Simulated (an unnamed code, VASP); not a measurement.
# GeCl2: results and run times by method

The system is a slab of composition GeCl2. A run at the HSE06 level (3 atoms, 6×6×1 k mesh) took 51 s in the unnamed code, on one NVIDIA H100 GPU and 2 threads of an AMD EPYC 7R13 (Zen 3).

Cell: 3 atoms, edges of 3.741, 3.741 and 29.416 Å, angles of 90°, 90° and 120°. Single points with forces and stress, computed with the unnamed code. Settings: no spin polarisation.

| Method | Basis | k mesh | Gap (eV) | Largest force (eV/Å) | Wall time | Hardware | Notes |
| --- | --- | --- | --- | --- | --- | --- | --- |
| PBE | PAW, 420 eV | 12×12×1 | 2.91 | 0.084 | 7.5 s | 2 threads, AMD EPYC 7R13 (Zen 3) | also bands on a path |
| r²SCAN | PAW, 500 eV | 12×12×1 | 3.12 | 0.001 | 12 s | 2 threads, AMD EPYC 7R13 (Zen 3) | also bands on a path |
| HSE06 | PAW, 420 eV | 6×6×1 | 3.75 | 0.076 | 51 s | 1 × NVIDIA H100 + 2 threads, AMD EPYC 7R13 (Zen 3) | also bands on a path |
| LC-ωPBE | PAW, 420 eV | 6×6×1 | 8.54 | 0.210 | 30 s | 1 × NVIDIA H100 + 2 threads, AMD EPYC 7R13 (Zen 3) |  |
| PBE0 | PAW, 420 eV | 6×6×1 | 4.47 | 0.078 | 55 s | 1 × NVIDIA H100 + 2 threads, AMD EPYC 7R13 (Zen 3) | also bands on a path and fields on a grid |

No ratio to PBE is drawn for the higher levels, since the runs differ in hardware or settings.

Another structure of this composition, at the start: 3 atoms, edges of 3.789, 3.789 and 29.416 Å, angles of 90°, 90° and 120°. Relaxations of the atoms and part of the cell, run with the unnamed code. Settings: a 12×12×1 k mesh; no spin polarisation. Hardware for each run: one NVIDIA H100 GPU and 2 threads of an AMD EPYC 7R13 (Zen 3).

| Method | Basis | Gap (eV) | Wall time |
| --- | --- | --- | --- |
| PBEsol | PAW, 420 eV | 2.76 | 22 s |
| r²SCAN | PAW, 500 eV | 3.12 | 9.9 s |

No ratio is drawn from the two times, since the runs differ in settings.

Cell: 3 atoms, edges of 3.741, 3.741 and 29.416 Å, angles of 90°, 90° and 120°. Single points with forces and stress, run with VASP 6.6.1. Settings: no spin polarisation. Each run used 1 MPI rank on an Intel Xeon.

| Method | Basis | k mesh | Gap (eV) | Largest force (eV/Å) |
| --- | --- | --- | --- | --- |
| PBE | PAW (Cl, Ge_d), 410 eV | 12×12×1 | 2.91 | 0.086 |
| r²SCAN | PAW (Cl, Ge_d), 450 eV | 12×12×1 | 3.12 | 0.009 |
| PBE0 | PAW (Cl, Ge_d), 410 eV | 6×6×1 | 4.48 | 0.079 |

The starting cell is the same as just above. Relaxation of the atoms and part of the cell, run with the unnamed code. Settings: plane waves to 420 eV with PAW; a 6×6×1 k mesh; no spin polarisation. HSE06 took 2.0 min on one NVIDIA H100 GPU and 2 threads of an AMD EPYC 7R13 (Zen 3). Result: gap 3.84 eV.

Each step of the PBE0 (VASP) run was launched with `mpirun -np 1 vasp_std > vasp.out`.

Each time is the wall time of a single run on a host shared with other jobs, which makes it rough. Other jobs may have used the GPU too. The unnamed code was a development build of December 2026, and later builds may differ in speed. Gaps lie between the cell's highest filled and lowest empty level on the k mesh. Results belong to these settings; their convergence is not shown here.
